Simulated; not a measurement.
AlSiNH6 at 2 levels of theory: results, times and hardware

AlSiNH6 has 9 atoms, and is taken here as neutral and with spin multiplicity 1. A run at the r²SCAN-D4/def2-SVP level (80 basis functions) needed 4.8 s, on 1 thread of an AMD EPYC (Zen 3). Every run below took under ten seconds.

Neighbour distances include: Al–Si 2.55 Å, Si–N 1.77 Å, Al–N 2.13 Å, Si–H 1.50 Å. Single points, computed with an electronic-structure code. Each run used 1 thread of an AMD EPYC (Zen 3).

Method     Basis                    Energy (hartree)  Wall time  Notes
r²SCAN-D4  def2-SVP (80 functions)  −589.93313        4.8 s      no search from other starts
HF         STO-3G (29 functions)    −581.78702        0.41 s

No cost ratio is given, since the runs differ in settings.

The r²SCAN-D4/def2-SVP run was launched with:
    dft run input.yaml --threads 1 --pin off --max-ram 2610MiB --events-out events.jsonl --progress --plain --runs-dir runs

Times are wall-clock times, each measured once on a host shared with other jobs, which makes it rough. The times of the program are those of a development build of December 2026. Unless noted, its times include a search for a lower state from other starts. The results hold for the settings shown, and need not be converged.
